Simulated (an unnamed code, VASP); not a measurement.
# How long does G₀W₀@PBE take for LiAlO2?

The system is a crystal of composition LiAlO2. A run at the G₀W₀@PBE level (4 atoms, 6×6×6 k mesh) needed 24 min in the unnamed code, on 2 threads of an Arm Neoverse V1.

Cell: 4 atoms, space group R3m, edges of 5.372 Å, angles of 32.6°, 10.01 Å³ per atom. Single points, computed with the unnamed code. Settings: plane waves to 420 eV with PAW; a 6×6×6 k mesh; no spin polarisation. Hardware for each run: 2 threads of an Arm Neoverse V1.

| Method | Gap (eV) | Wall time | Notes |
| --- | --- | --- | --- |
| G₀W₀@HSE06 | 5.23 | 8.1 min | 150 empty bands; screening to 140 eV; contour deformation |
| G₀W₀@LDA | 4.44 | 6.3 min | 150 empty bands; screening to 140 eV; contour deformation |
| G₀W₀@PBE | 4.52 | 24 min | 276 empty bands; screening to 210 eV; contour deformation |

The 5.23 eV of G₀W₀@HSE06 is a quasiparticle gap; its starting point has 3.75 eV.

Another cell: 4 atoms, edges of 5.378, 5.378 and 5.372 Å, angles of 32.7°, 32.7° and 33.1°, 10.16 Å³ per atom. Single point with forces and stress, computed with VASP 6.6.1. Settings: plane waves to 520 eV with PAW (Al, Li_sv, O); a 10×10×10 k mesh; no spin polarisation. PBE result: gap 2.07 eV, largest force 0.403 eV/Å.

The G₀W₀@PBE run was launched with `dft run input.yaml --threads 2 --pin off --max-ram 3686MiB --backend cpu --events-out ev --progress --plain --runs-dir out`.

Times are wall-clock times, each measured once on a shared host, where other jobs can slow it. The unnamed code was a development build of December 2026, and later builds may differ in speed. Gaps are read on the k mesh, which can miss the band edges. The results hold for the settings shown, and need not be converged.
